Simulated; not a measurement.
# CH3NS2 at 6 levels of theory: results, times and hardware

CH3NS2 has 7 atoms, and is taken here as neutral and with spin multiplicity 1. A run at the CCSD(T)/def2-TZVPP level (188 basis functions) needed 30 s, on 2 threads of an Intel Xeon Platinum 8488C (Sapphire Rapids). Every run below took under a minute.

Neighbour distances: C–S 1.68 Å, C–N 1.15 Å, S–H 1.34 to 1.36 Å. No bond of normal length joins CHNS and H2S, which come within 2.47 Å. Single points, run with an electronic-structure code. Settings: def2-TZVPP (188 functions). Each one ran with 2 threads of an Intel Xeon Platinum 8488C (Sapphire Rapids).
- PBE-D4: 1.3 s; energy −890.63165 hartree
- r²SCAN-D4: 2.3 s; energy −890.97155 hartree
- B3LYP-D4: 1.9 s; energy −891.12823 hartree
- PBE0-D4: 2.2 s; energy −890.69206 hartree, HOMO–LUMO gap 7.42 eV
- ωB97M-V: 4.6 s; energy −891.00239 hartree
- CCSD(T) (12 frozen orbitals): 30 s; energy −889.94898 hartree, correlation energy −0.78582 hartree

On like hardware and at like settings, r²SCAN-D4 took about 1.8 times as long as PBE-D4, ωB97M-V about 3.5 times and CCSD(T) about 23 times.

The CCSD(T) run was launched with `dft run in.yaml --threads 2 --pin off --events-out ev --progress --plain --max-ram 4352MiB`.

Times are wall-clock times, each measured once on a shared host, where other jobs can slow it. The times of the program are those of a development build of December 2026. Unless noted, its times include a search for a lower state from other starts. Results belong to these settings; their convergence is not shown here.
